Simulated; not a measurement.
# The cost of calculations on InAsH2O5

The system is a periodic cell of composition InAsH2O5. A run at the r²SCAN level (18 atoms, 4×4×4 k mesh) finished in 64 s, on 1 thread of an Intel Xeon Platinum 8488C (Sapphire Rapids). Every run below took under five minutes.

Cell: 18 atoms, space group P-1, edges of 5.609, 5.760 and 6.832 Å, angles of 98.2°, 94.4° and 107.5°, 11.49 Å³ per atom. Single points with forces, stress, populations and field gradients, run with an electronic-structure code. Settings: a 4×4×4 k mesh; no spin polarisation. Each run used 1 thread of an Intel Xeon Platinum 8488C (Sapphire Rapids).
- PBE (plane waves to 420 eV with PAW): 31 s; gap 2.13 eV, pressure −1.0 GPa, largest force 0.372 eV/Å
- r²SCAN (plane waves to 500 eV with PAW; also fields on a grid): 64 s; gap 2.70 eV, pressure −7.0 GPa, largest force 0.944 eV/Å

No ratio is drawn from the two times, since the runs differ in settings.

The r²SCAN run was launched with `dft run input.yaml --threads 1 --pin off --max-ram 2560MiB --backend cpu --events-out ev --progress --plain --runs-dir out`.

Times are wall-clock times, each measured once on a shared host, where other jobs can slow it. The program was a development build of December 2026, and later builds may differ in speed. Gaps are read on the k mesh, which can miss the band edges. Results belong to these settings; their convergence is not shown here.
